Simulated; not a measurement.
# What r²SCAN and PBE0 cost for C5H11BO

C5H11BO (SMILES CC12[BH2-][O+]1CCC2) has 18 atoms, and is taken here as neutral and with spin multiplicity 3, which need not be its ground state. A run at the PBE0/def2-SVPD level (231 basis functions) finished in 72 s, on 2 threads of an Arm Neoverse N1.

Neighbour distances include: C–O 1.44 to 1.55 Å, B–O 1.66 Å, C–C 1.51 to 1.54 Å, B–C 1.57 Å. Single point, run with an electronic-structure code. Settings: def2-SVPD (231 functions); unrestricted. PBE0 took 72 s on 2 threads of an Arm Neoverse N1. Result: energy −296.40436 hartree.

Another geometry was used too. Neighbour distances include: C–O 1.42 to 1.48 Å, B–O 1.58 Å, C–C 1.51 to 1.53 Å, B–C 1.56 Å. Single point, computed with an electronic-structure code. Settings: def2-SVP (153 functions); unrestricted; no search from other starts. r²SCAN-D4 took 17 s on 2 threads of an Arm Neoverse N1. Result: energy −296.54015 hartree.

The PBE0/def2-SVPD run was launched with `dft run input.yaml --threads 2 --pin off --max-ram 5220MiB --events-out events.jsonl --progress --plain --runs-dir runs`.

Each time is the wall time of a single run on a shared host, where other jobs can slow it. The times of the program are those of a development build of December 2026. Unless noted, its times include a search for a lower state from other starts. Results belong to these settings; their convergence is not shown here.
